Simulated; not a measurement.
# How long does r²SCAN take for CrTlF4?

The system is a crystal of composition CrTlF4. A run at the r²SCAN level (6 atoms, 6×6×8 k mesh) finished in 45 s, on 1 thread of an Intel Xeon 6975P-C (Granite Rapids). Every run below took under five minutes.

Cell: 6 atoms, space group Cmmm, edges of 5.829, 5.829 and 3.150 Å, angles of 90°, 90° and 90.9°, 17.83 Å³ per atom. Single points with forces, stress and populations, run with an electronic-structure code. Settings: a 6×6×8 k mesh; spin-polarised. Hardware for each run: 1 thread of an Intel Xeon 6975P-C (Granite Rapids).

| Method | Basis | Gap (eV) | Pressure (GPa) | Largest force (eV/Å) | Net moment (μB) | Wall time | Notes |
| --- | --- | --- | --- | --- | --- | --- | --- |
| PBE | PAW, 420 eV | 1.10 | 0.0 | 0.001 | 3.00 | 86 s | also bands on a path, DOS, Bader charges and fields on a grid |
| r²SCAN | PAW, 500 eV | 2.00 | −2.6 | 0.211 | 3.00 | 45 s |  |

No cost ratio is given, since the runs differ in settings.

The r²SCAN run was launched with `dft run input.yaml --threads 1 --pin off --max-ram 2560MiB --backend cpu --events-out ev --progress --plain --runs-dir out`.

Each time is the wall time of a single run on a host shared with other jobs, which makes it rough. The program was a development build of December 2026, and later builds may differ in speed. With spin, its times can include a search for a lower state. Gaps are read on the k mesh, which can miss the band edges. Some runs may not have reached the lowest state. The results hold for the settings shown, and need not be converged.
